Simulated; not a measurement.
# The cost of calculations on Sn2Ge25

The system is a periodic cell of composition Sn2Ge25. A run at the r²SCAN level (54 atoms, 2×2×2 k mesh) took 91 s, on 12 threads of an Intel Xeon Gold 6455B (Sapphire Rapids). Every run below took under five minutes.

Starting cell: 54 atoms, space group Cm, edges of 12.133 Å, angles of 60°, 23.39 Å³ per atom. Relaxation of the atoms, computed with an electronic-structure code. Settings: plane waves to 420 eV with PAW; a 2×2×2 k mesh; no spin polarisation. PBEsol took 80 s on 12 threads of an Intel Xeon Gold 6455B (Sapphire Rapids). Result: no gap.

Cell: 54 atoms, space group Cm, edges of 12.133 Å, angles of 60°, 23.39 Å³ per atom. Single point with analysis of states, run with an electronic-structure code. Settings: plane waves to 500 eV with PAW; a 2×2×2 k mesh; no spin polarisation. r²SCAN took 91 s on 12 threads of an Intel Xeon Gold 6455B (Sapphire Rapids). Result: gap 0.01 eV.

The r²SCAN run was launched with `dft run input.yaml --threads 12 --pin off --max-ram 24576MiB --backend cpu --events-out ev --progress --plain --runs-dir out`.

Times are wall-clock times, each measured once on a shared host, where other jobs can slow it. The program was a development build of December 2026, and later builds may differ in speed. Gaps are read on the k mesh, which can miss the band edges. The results hold for the settings shown, and need not be converged.
